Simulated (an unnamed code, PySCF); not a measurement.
# C5H4F2O2 at 3 levels of theory: results, times and hardware

C5H4F2O2 (SMILES O=CC1(F)C(=O)CC1F) has 13 atoms, and is taken here as neutral and with spin multiplicity 1.

Neighbour distances: C–F 1.36 Å, C–O 1.18 to 1.20 Å, C–C 1.51 to 1.56 Å, C–H 1.09 to 1.10 Å. Single points, run with the unnamed code. Each one ran with 4 threads of an Arm Neoverse V2.
- r²SCAN-D4 (def2-SVP, 146 functions; no search from other starts): 1.6 s; energy −542.32926 hartree
- HF (STO-3G, 49 functions): 0.18 s; energy −533.04174 hartree

No cost ratio is given, since the runs differ in settings.

Neighbour distances: C–F 1.36 Å, C–O 1.18 to 1.20 Å, C–C 1.51 to 1.56 Å, C–H 1.09 to 1.10 Å. NMR calculation, computed with PySCF 2.14.0 (with in-house routines). Settings: pcSseg-1 (173 functions); density fitting; PBE0. Result: mean C shielding 55.1 ppm, mean H shielding 26.10 ppm, HOMO–LUMO gap 5.70 eV.

The r²SCAN-D4/def2-SVP run was launched with `dft run input.yaml --threads 4 --pin off --max-ram 7830MiB --events-out events.jsonl --progress --plain --runs-dir runs`.

Each time is the wall time of a single run on a host shared with other jobs, which makes it rough. The unnamed code was a development build of December 2026, and later builds may differ in speed. Unless noted, its times include a search for a lower state from other starts. The results hold for the settings shown, and need not be converged.
